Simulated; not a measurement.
# The cost of calculations on C6H9F

C6H9F (SMILES C=C(C=CC)CF) has 16 atoms, and is taken here as neutral and with spin multiplicity 1. A run at the CCSD(T)/def2-SVP level (143 basis functions) finished in 32 s, on 4 threads of an Arm Neoverse V1. Every run below took under a minute.

Neighbour distances: C–F 1.39 Å, C–C 1.35 to 1.50 Å, C–H 1.09 to 1.11 Å. Single points, run with an electronic-structure code. Each run used 4 threads of an Arm Neoverse V1.
- MP2 (def2-TZVPP, 343 functions; 7 frozen orbitals): 10 s; energy −333.20659 hartree, correlation energy −1.24034 hartree
- CCSD(T) (def2-SVP, 143 functions; 7 frozen orbitals): 32 s; energy −332.68900 hartree, correlation energy −1.10182 hartree

No cost ratio is given, since the runs differ in settings.

Another geometry was used too. Neighbour distances: C–F 1.37 Å, C–C 1.33 to 1.51 Å, C–H 1.08 to 1.10 Å. Single point, computed with an electronic-structure code. Settings: def2-SVP (143 functions); no search from other starts. r²SCAN-D4 took 2.1 s on 4 threads of an Arm Neoverse V1. Result: energy −333.40921 hartree.

The CCSD(T)/def2-SVP run was launched with `dft run input.yaml --threads 4 --pin off --max-ram 7830MiB --events-out events.jsonl --progress --plain --runs-dir runs`.

Each time is the wall time of a single run on a shared host, where other jobs can slow it. The times of the program are those of a development build of December 2026. Unless noted, its times include a search for a lower state from other starts. Results belong to these settings; their convergence is not shown here.
